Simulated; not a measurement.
# Timings for CH2CaNaS: HF and r²SCAN

CH2CaNaS has 6 atoms, and is taken here with a charge of −1 and with spin multiplicity 1. A run at the r²SCAN-D4/def2-SVPD level (108 basis functions) needed 3.9 s, on 2 threads of an Arm Neoverse V2.

Neighbour distances: Ca–S 2.70 Å, C–S 1.58 Å, Na–C 2.56 Å, Na–H 1.63 Å. No bond of normal length joins CHCaNaS and H, which come within 2.49 Å. Single points, run with an electronic-structure code. Each run used 2 threads of an Arm Neoverse V2.
- r²SCAN-D4 (def2-SVPD, 108 functions; no search from other starts): 3.9 s; energy −1276.84296 hartree
- HF (STO-3G, 38 functions): 0.20 s; energy −1261.13661 hartree

No ratio is drawn from the two times, since the runs differ in settings.

The r²SCAN-D4/def2-SVPD run was launched with `dft run input.yaml --threads 2 --pin off --max-ram 4350MiB --events-out events.jsonl --progress --plain --runs-dir runs`.

Times are wall-clock times, each measured once on a host shared with other jobs, which makes it rough. The times of the program are those of a development build of December 2026. Unless noted, its times include a search for a lower state from other starts. The results hold for the settings shown, and need not be converged.
